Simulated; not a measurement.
# The cost of calculations on C2H7BSe

C2H7BSe (SMILES B[Se]CC) has 11 atoms, and is taken here as neutral and with spin multiplicity 1. A run at the CCSD(T)/def2-TZVPP level (239 basis functions) needed 2.3 min, on 4 threads of an Arm Neoverse V2. Every run below took under five minutes.

Neighbour distances include: C–Se 1.96 Å, B–Se 1.89 Å, C–C 1.51 Å, C–H 1.09 Å. Single points, run with an electronic-structure code. Each one ran with 4 threads of an Arm Neoverse V2.

| Method | Basis | Energy (hartree) | Correlation energy (hartree) | HOMO–LUMO gap (eV) | Dipole (D) | Wall time | Notes |
| --- | --- | --- | --- | --- | --- | --- | --- |
| PBE-D4 | def2-TZVPP (239 functions) | −2506.35684 | – | 4.21 | 1.87 | 2.2 s | also forces |
| r²SCAN-D4 | def2-TZVPP (239 functions) | −2506.79341 | – | 4.71 | 1.86 | 4.4 s | also forces |
| PBE0-D4 | def2-TZVPP (239 functions) | −2506.45745 | – | 6.14 | – | 2.6 s |  |
| ωB97M-V | def2-TZVPP (239 functions) | −2506.66757 | – | 10.16 | 1.72 | 10 s | also forces |
| ωB97X-V | def2-TZVPP (239 functions) | −2506.62425 | – | 10.46 | – | 7.0 s |  |
| B2PLYP | def2-TZVPP (239 functions) | −2506.38770 | – | – | – | 4.9 s | 12 frozen orbitals |
| MP2 | def2-QZVPP (470 functions) | −2505.50469 | −1.06754 | – | – | 20 s | 12 frozen orbitals |
| CCSD(T) | def2-TZVPP (239 functions) | −2505.19273 | −0.80773 | – | – | 2.3 min | 12 frozen orbitals |

With matching settings and hardware, r²SCAN-D4/def2-TZVPP took about 2.0 times as long as PBE-D4/def2-TZVPP, and ωB97M-V/def2-TZVPP about 4.4 times. No ratio to PBE-D4/def2-TZVPP is drawn for the other higher levels, since the runs differ in settings.

The CCSD(T)/def2-TZVPP run was launched with `dft run in.yaml --threads 4 --pin off --events-out ev --progress --plain --max-ram 10444MiB`.

Times are wall-clock times, each measured once on a shared host, where other jobs can slow it. The times of the program are those of a development build of December 2026. Unless noted, its times include a search for a lower state from other starts. The results hold for the settings shown, and need not be converged.
